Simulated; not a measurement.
# Timings for SiNH3Cl: MP2 and CCSD(T)

SiNH3Cl (SMILES N[SiH-]Cl) has 6 atoms, and is taken here with a charge of −1 and with spin multiplicity 3, which need not be its ground state. A run at the CCSD(T)/def2-SVPD level (95 basis functions) took 23 s, on 1 thread of an Arm Neoverse V1. Every run below took under a minute.

Neighbour distances: Si–Cl 2.50 Å, Si–N 1.80 Å, Si–H 1.56 Å, N–H 1.02 Å. Single points, computed with an electronic-structure code. Settings: unrestricted. Hardware for each run: 1 thread of an Arm Neoverse V1.

| Method | Basis | Energy (hartree) | Correlation energy (hartree) | Wall time | Notes |
| --- | --- | --- | --- | --- | --- |
| MP2 | def2-TZVPPD (187 functions) | −805.20879 | −0.52459 | 7.8 s | 11 frozen orbitals |
| CCSD(T) | def2-SVPD (95 functions) | −804.84696 | −0.47640 | 23 s | 11 frozen orbitals |

No cost ratio is given, since the runs differ in settings.

The CCSD(T)/def2-SVPD run was launched with `dft run input.yaml --threads 1 --pin off --max-ram 2610MiB --events-out events.jsonl --progress --plain --runs-dir runs`.

Each time is the wall time of a single run on a host shared with other jobs, which makes it rough. The program was a development build of December 2026, and later builds may differ in speed. Unless noted, its times include a search for a lower state from other starts. Results belong to these settings; their convergence is not shown here.
